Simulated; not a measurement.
# Timings for As2P2: BLYP, CCSD(T) and more

As2P2 has 4 atoms, and is taken here as neutral and with spin multiplicity 1. A run at the CCSD(T)/def2-SVPD level (124 basis functions) needed 3.2 s, on 4 threads of an Arm Neoverse V2. Every run below took under ten seconds.

Neighbour distances: As–As 2.43 Å, As–P 2.33 Å, P–P 2.22 Å. Single points, computed with an electronic-structure code. Settings: no search from other starts. Hardware for each run: 4 threads of an Arm Neoverse V2.

| Method | Basis | Energy (hartree) | Correlation energy (hartree) | HOMO–LUMO gap (eV) | Wall time | Notes |
| --- | --- | --- | --- | --- | --- | --- |
| BLYP-D4 | def2-TZVP (170 functions) | −5154.68163 | – | 4.35 | 1.6 s | started from an earlier run |
| revPBE-D4 | def2-TZVP (170 functions) | −5154.11238 | – | 4.45 | 1.4 s | started from an earlier run |
| r²SCAN-D4 | def2-TZVP (170 functions) | −5154.50411 | – | 4.78 | 4.0 s | started from an earlier run |
| HF | 6-31G (80 functions) | −5149.04567 | – | 10.93 | 0.55 s |  |
| LC-ωPBE | def2-TZVP (170 functions) | −5153.71329 | – | 10.47 | 2.2 s | started from an earlier run |
| PBE0-D4 | def2-TZVP (170 functions) | −5153.77932 | – | 6.13 | 2.8 s | started from an earlier run |
| r²SCAN0-D4 | def2-TZVP (170 functions) | −5154.46242 | – | 6.33 | 5.0 s | started from an earlier run |
| B2PLYP | def2-TZVP (170 functions) | −5153.57671 | – | – | 4.6 s | 28 frozen orbitals; started from an earlier run |
| MP2 | def2-TZVP (170 functions) | −5150.77125 | −0.81727 | – | 2.4 s | 28 frozen orbitals; started from an earlier run |
| RPA@PBE | def2-TZVP (170 functions) | −5151.10319 | −1.21370 | – | 3.2 s | 28 frozen orbitals; started from an earlier run |
| CCSD(T) | def2-SVPD (124 functions) | −5149.91015 | −0.75001 | – | 3.2 s | 28 frozen orbitals |

No ratio to BLYP-D4/def2-TZVP is drawn for the higher levels, because of different settings or a start from an earlier run.

The CCSD(T)/def2-SVPD run was launched with `dft run in.yaml --threads 4 --pin off --events-out ev --progress --plain --max-ram 3916MiB`.

Times are wall-clock times, each measured once on a shared host, where other jobs can slow it. The times of the program are those of a development build of December 2026. Results belong to these settings; their convergence is not shown here.
